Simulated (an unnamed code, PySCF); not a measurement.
# How long does CCSD(T) take for CH3BF2S?

CH3BF2S (SMILES CSB(F)F) has 8 atoms, and is taken here as neutral and with spin multiplicity 1. A run at the CCSD(T)/def2-QZVPP level (388 basis functions) finished in 15 s in the unnamed code, on one NVIDIA H100 GPU and 2 threads of an AMD EPYC 7R13 (Zen 3).

Neighbour distances: C–S 1.81 Å, B–S 1.79 Å, B–F 1.32 Å, C–H 1.09 Å. Single points, run with the unnamed code.

| Method | Basis | Energy (hartree) | Correlation energy (hartree) | HOMO–LUMO gap (eV) | Dipole (D) | Wall time | Hardware | Notes |
| --- | --- | --- | --- | --- | --- | --- | --- | --- |
| LDA | def2-TZVPP (208 functions) | −659.62961 | – | 5.57 | – | 1.6 s | 2 threads, AMD EPYC 7R13 (Zen 3) |  |
| BLYP-D4 | def2-TZVPP (208 functions) | −662.88021 | – | 5.70 | – | 2.5 s | 2 threads, AMD EPYC 7R13 (Zen 3) |  |
| B97M-V | def2-TZVPP (208 functions) | −662.75950 | – | 6.51 | – | 9.1 s | 2 threads, AMD EPYC 7R13 (Zen 3) |  |
| r²SCAN-D4 | def2-TZVPP (208 functions) | −662.77185 | – | 6.39 | 2.20 | 5.5 s | 2 threads, AMD EPYC 7R13 (Zen 3) | also forces |
| HF | def2-SVP (89 functions) | −660.52822 | – | – | 2.21 | 0.30 s | 2 threads, AMD EPYC 7R13 (Zen 3) | density fitting; also forces |
| HSE06-D4 | def2-TZVPP (208 functions) | −662.49098 | – | 7.18 | – | 3.5 s | 2 threads, AMD EPYC 7R13 (Zen 3) |  |
| PBE0-D4 | def2-TZVPP (208 functions) | −662.51064 | – | 7.96 | – | 3.3 s | 2 threads, AMD EPYC 7R13 (Zen 3) |  |
| r²SCAN0-D4 | def2-TZVPP (208 functions) | −662.73692 | – | 8.38 | – | 5.0 s | 2 threads, AMD EPYC 7R13 (Zen 3) |  |
| B2PLYP | def2-TZVPP (208 functions) | −662.62717 | – | – | – | 6.5 s | 2 threads, AMD EPYC 7R13 (Zen 3) | 9 frozen orbitals |
| RPA@PBE | def2-TZVPP (208 functions) | −662.41033 | −1.47805 | – | – | 4.2 s | 2 threads, AMD EPYC 7R13 (Zen 3) | 9 frozen orbitals |
| CCSD(T) | def2-TZVPP (208 functions) | −661.99455 | −1.00285 | – | – | 2.3 s | 1 × NVIDIA H100 + 2 threads, AMD EPYC 7R13 (Zen 3) | 9 frozen orbitals |
| CCSD(T) | def2-QZVPP (388 functions) | −662.09581 | −1.08112 | – | – | 15 s | 1 × NVIDIA H100 + 2 threads, AMD EPYC 7R13 (Zen 3) | 9 frozen orbitals |

No ratio to LDA/def2-TZVPP is drawn for the higher levels, because of different hardware or settings or possibly different loads on the hosts.

Neighbour distances: C–S 1.81 Å, B–S 1.79 Å, B–F 1.32 Å, C–H 1.09 Å. Single points, run with PySCF 2.14.0. Each one ran with 1 thread of an Intel Xeon at 2.5 GHz (Skylake/Cascade Lake).

| Method | Basis | Energy (hartree) | Correlation energy (hartree) | HOMO–LUMO gap (eV) | Dipole (D) | Notes |
| --- | --- | --- | --- | --- | --- | --- |
| HF | def2-SVP (89 functions) | −660.52844 | – | 14.79 | 2.21 | also forces |
| PBE0 | def2-SVP (89 functions) | −662.05177 | – | 8.16 | 2.09 | also forces |
| MP2 | pcseg-1 (89 functions) | −661.46566 | −0.71248 | – | – | 9 frozen orbitals; also forces |
| CCSD(T) | 6-31G (55 functions) | −661.18566 | −0.47075 | – | – | 9 frozen orbitals |

The CCSD(T)/def2-QZVPP run was launched with `dft run in.yaml --threads 2 --pin off --events-out ev --progress --plain --max-ram 22528MiB --backend cuda --devices 0, --max-vram 18GiB`.

Times are wall-clock times, each measured once on a host shared with other jobs, which makes it rough. Other jobs may have used the GPU too. The times of the unnamed code are those of a development build of December 2026. Unless noted, its times include a search for a lower state from other starts. The results hold for the settings shown, and need not be converged.
